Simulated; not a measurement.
Timings for NbS2Cl2: PBE and r²SCAN

The system is a crystal of composition NbS2Cl2. A relaxation of the atoms at the r²SCAN level (10 atoms, 4×4×4 k mesh) needed 3.2 min, on 2 threads of an Arm Neoverse V1, building on an earlier run.

Starting cell: 10 atoms, space group C2/m, edges of 6.440, 6.753 and 8.471 Å, angles of 48.5°, 57.9° and 79.8°, 22.45 Å³ per atom. Relaxation of the atoms, computed with an electronic-structure code. Further output: DOS, Bader charges, populations and fields on a grid. Settings: plane waves to 500 eV with PAW; a 4×4×4 k mesh; no spin polarisation; started from an earlier run. r²SCAN took 3.2 min on 2 threads of an Arm Neoverse V1. Result: gap 1.64 eV.

Starting cell: 10 atoms, space group C2/m, edges of 6.428, 6.428 and 7.034 Å, angles of 100.2°, 100.2° and 121.1°, 23.22 Å³ per atom. Relaxation of cell and atoms, run with an electronic-structure code. Settings: plane waves to 420 eV with PAW; a 4×4×4 k mesh; no spin polarisation. PBE took 97 s on 1 thread of an Arm Neoverse V2. Result: relaxed volume 25.72 Å³/atom, gap 1.53 eV.

The r²SCAN run was launched with:
    dft run input.yaml --threads 2 --pin off --max-ram 3584MiB --backend cpu --events-out ev --progress --plain --runs-dir out

Times are wall-clock times, each measured once on a host shared with other jobs, which makes it rough. The times of the program are those of a development build of December 2026. Gaps are read on the k mesh, which can miss the band edges. The results hold for the settings shown, and need not be converged.
